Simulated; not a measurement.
# How long does PBE0 take for AuI2?

AuI2 has 3 atoms, and is taken here as neutral and with spin multiplicity 2. A run at the PBE0-D4/def2-TZVPD level (161 basis functions) finished in 22 s, on 4 threads of an Arm Neoverse V1, building on an earlier run. Every run below took under a minute.

Neighbour distances: Au–I 2.59 Å. Single points, computed with an electronic-structure code. Settings: def2-TZVPD (161 functions); unrestricted; no search from other starts; core potential; started from an earlier run. Each run used 4 threads of an Arm Neoverse V1.

| Method | Energy (hartree) | Wall time |
| --- | --- | --- |
| PBE-D4 | −731.25606 | 13 s |
| r²SCAN-D4 | −731.52297 | 33 s |
| PBE0-D4 | −731.24915 | 22 s |

No ratio to PBE-D4 is drawn for r²SCAN-D4 or PBE0-D4, because of a start from an earlier run.

The PBE0-D4 run was launched with `dft run in.yaml --threads 4 --pin off --events-out ev --progress --plain --max-ram 3916MiB`.

Times are wall-clock times, each measured once on a shared host, where other jobs can slow it. The times of the program are those of a development build of December 2026. Results belong to these settings; their convergence is not shown here.
